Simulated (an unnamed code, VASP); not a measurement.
# What r²SCAN cost for CaBI5

The system is a crystal of composition CaBI5. A relaxation of cell and atoms at the r²SCAN+rVV10 level (7 atoms, 4×4×4 k mesh) finished in 59 min in VASP, with 1 MPI rank on an AMD EPYC (Zen 5).

Starting cell: 7 atoms, space group P4/mmm, edges of 5.402, 5.402 and 7.814 Å, angles of 90°, 32.58 Å³ per atom. Relaxation of cell and atoms, run with VASP 6.6.1. Settings: plane waves to 600 eV with PAW (B, Ca_sv, I); a 4×4×4 k mesh; no spin polarisation. r²SCAN+rVV10 took 59 min with 1 MPI rank on an AMD EPYC (Zen 5). Result: relaxed volume 34.75 Å³/atom, no gap.

The time of r²SCAN+rVV10 includes a first step with PBE, which took 1.7 min.

Starting cell: 7 atoms, space group P1, edges of 5.408, 5.397 and 7.814 Å, angles of 90.1°, 89.8° and 90.5°, 32.58 Å³ per atom. Relaxation of cell and atoms, computed with the unnamed code. Settings: plane waves to 420 eV with PAW; a 4×4×2 k mesh; no spin polarisation; PBEsol. Result: relaxed volume 44.37 Å³/atom, gap 2.00 eV.

Each step of the r²SCAN+rVV10 run was launched with `mpirun -np 1 vasp_std > vasp.out`.

Each time is the wall time of a single run on a shared host, where other jobs can slow it. The unnamed code was a development build of December 2026. Gaps are read on the k mesh, which can miss the band edges. Results belong to these settings; their convergence is not shown here.
